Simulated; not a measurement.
# The cost of calculations on BaS

The system is a crystal of composition BaS. A run at the HSE06 level (4 atoms, 4×4×4 k mesh) took 41 s, on 2 threads of an Arm Neoverse V2. Every run below took under a minute.

Cell: 4 atoms, space group P4/nmm, edges of 5.457, 5.457 and 3.927 Å, angles of 90°, 29.23 Å³ per atom. Single points with forces, stress, populations and fields on a grid, run with an electronic-structure code. Settings: no spin polarisation. Hardware for each run: 2 threads of an Arm Neoverse V2.
- PBE (plane waves to 420 eV with PAW; 6×6×10 mesh; also bands on a path, DOS and Bader charges): 34 s; gap 1.94 eV, pressure 0.0 GPa, largest force 0.002 eV/Å
- r²SCAN (plane waves to 500 eV with PAW; 6×6×10 mesh): 14 s; gap 2.30 eV, pressure −0.2 GPa, largest force 0.077 eV/Å
- HSE06 (plane waves to 420 eV with PAW; 4×4×4 mesh): 41 s; gap 2.88 eV, pressure −0.6 GPa, largest force 0.017 eV/Å

No ratio to PBE is drawn for r²SCAN or HSE06, since the runs differ in settings.

The HSE06 run was launched with `dft run input.yaml --threads 2 --pin off --max-ram 2662MiB --backend cpu --events-out ev --progress --plain --runs-dir out`.

Each time is the wall time of a single run on a host shared with other jobs, which makes it rough. The program was a development build of December 2026, and later builds may differ in speed. Gaps are read on the k mesh, which can miss the band edges. Results belong to these settings; their convergence is not shown here.
